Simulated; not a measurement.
# ScGaP2: results and run times by method

The system is a crystal of composition ScGaP2. A run at the r²SCAN level (4 atoms, 8×8×6 k mesh) took 10 s, on 2 threads of an Arm Neoverse V1.

Cell: 4 atoms, space group P4/mmm, edges of 3.668, 3.668 and 5.437 Å, angles of 90°, 18.29 Å³ per atom. Single points with forces, stress and bands on a path, run with an electronic-structure code. Settings: an 8×8×6 k mesh; no spin polarisation. Hardware for each run: 2 threads of an Arm Neoverse V1.
- PBE (plane waves to 420 eV with PAW): 5.0 s; no gap, pressure 0.8 GPa
- r²SCAN (plane waves to 500 eV with PAW; also fields on a grid): 10 s; no gap, pressure −0.1 GPa

No ratio is drawn from the two times, since the runs differ in settings.

Starting cell: 4 atoms, space group P4/mmm, edges of 3.678, 3.678 and 5.465 Å, angles of 90°, 18.48 Å³ per atom. Relaxation of cell and atoms, run with an electronic-structure code. Settings: plane waves to 500 eV with PAW; a 6×6×4 k mesh; no spin polarisation. r²SCAN took 15 s on 2 threads of an Arm Neoverse V1. Result: relaxed volume 18.29 Å³/atom, no gap.

The r²SCAN (single point) run was launched with `dft run input.yaml --threads 2 --pin off --max-ram 2211MiB --backend cpu --events-out ev --progress --plain --runs-dir out`.

Each time is the wall time of a single run on a shared host, where other jobs can slow it. The program was a development build of December 2026, and later builds may differ in speed. Results belong to these settings; their convergence is not shown here.
